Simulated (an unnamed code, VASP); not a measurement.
Timings for HfO2: PBE, G₀W₀@PBEsol and more

The system is a slab of composition HfO2. A run at the G₀W₀@PBEsol level (3 atoms, 9×9×1 k mesh) took 1.8 h in VASP, with 1 MPI rank on an AMD EPYC (Zen 5).

Cell: 3 atoms, edges of 3.096, 3.096 and 29.684 Å, angles of 90°, 90° and 120°. Single points, run with VASP 6.6.1. Settings: no spin polarisation.

Method       Basis                         k mesh   Gap (eV)  Largest force (eV/Å)  Wall time  Hardware                                               Notes
PBE          PAW (Hf_pv, O), 520 eV        12×12×1  2.02      0.284                 1.7 min    1 MPI rank, Intel Xeon                                 also forces and stress
r²SCAN       PAW (Hf_pv, O), 520 eV        12×12×1  2.46      0.175                 7.1 min    1 MPI rank, Intel Xeon                                 also forces and stress
HSE06        PAW (Hf_pv, O), 520 eV        6×6×1    3.54      0.411                 25 min     1 MPI rank, AMD EPYC (Zen 5)                           also forces and stress
PBE0         PAW (Hf_pv, O), 520 eV        6×6×1    4.31      0.410                 27 min     1 MPI rank, Intel Xeon Platinum 8259CL (Cascade Lake)  also forces and stress
G₀W₀@PBEsol  PAW (Hf_sv_GW, O_GW), 500 eV  9×9×1    5.04      –                     1.8 h      1 MPI rank, AMD EPYC (Zen 5)                           44 bands; screening to 60 eV; PRECFOCK = Fast

At the same numerical settings on the same kind of machine, r²SCAN took about 4.2 times as long as PBE. No ratio to PBE is drawn for HSE06, PBE0 or G₀W₀@PBEsol, since the runs differ in hardware and settings. From PBE to r²SCAN the gap goes from 2.02 to 2.46 eV. The 5.04 eV of G₀W₀@PBEsol is a quasiparticle gap; its starting point has 2.03 eV. The times of r²SCAN, HSE06 and PBE0 include a first step with PBE, which took 52 s, 40 s and 26 s. Of the 1.8 h for G₀W₀@PBEsol, the GW step itself took 8.4 min.

The cell is the same as above. Single points with forces and stress, run with the unnamed code. Settings: no spin polarisation.

Method  Basis        k mesh   Gap (eV)  Largest force (eV/Å)  Hardware                                            Notes
PBE     PAW, 420 eV  6×6×1    2.13      0.436                 4 threads, Arm Neoverse V1
r²SCAN  PAW, 500 eV  12×12×1  2.50      0.002                 2 threads, Arm Neoverse V1                          also bands on a path
HF      PAW, 420 eV  6×6×1    12.03     0.800                 1 × NVIDIA H100 + 2 threads, AMD EPYC 7R13 (Zen 3)  also bands on a path
HSE06   PAW, 420 eV  6×6×1    3.61      0.199                 4 threads, Arm Neoverse V1

From PBE to HSE06 the gap goes from 2.13 to 3.61 eV.

Another structure of this composition, at the start: 3 atoms, edges of 3.252, 3.252 and 29.276 Å, angles of 90°, 90° and 120°. Relaxations of the atoms and part of the cell, run with the unnamed code. Settings: a 12×12×1 k mesh; no spin polarisation. Each run used one NVIDIA H100 GPU and 2 threads of an AMD EPYC 7R13 (Zen 3).

Method  Basis        Gap (eV)
PBEsol  PAW, 420 eV  4.86
r²SCAN  PAW, 500 eV  5.47

Starting cell: 3 atoms, edges of 3.096, 3.096 and 29.684 Å, angles of 90°, 90° and 120°. Relaxation of the atoms and part of the cell, run with the unnamed code. Further output: fields on a grid. Settings: plane waves to 420 eV with PAW; a 6×6×1 k mesh; no spin polarisation; HSE06. Result: gap 3.57 eV.

Each step of the G₀W₀@PBEsol run was launched with:
    mpirun -np 1 vasp_std > vasp.out

Each time is the wall time of a single run on a shared host, where other jobs can slow it. Gaps lie between the cell's highest filled and lowest empty level on the k mesh. Results belong to these settings; their convergence is not shown here.
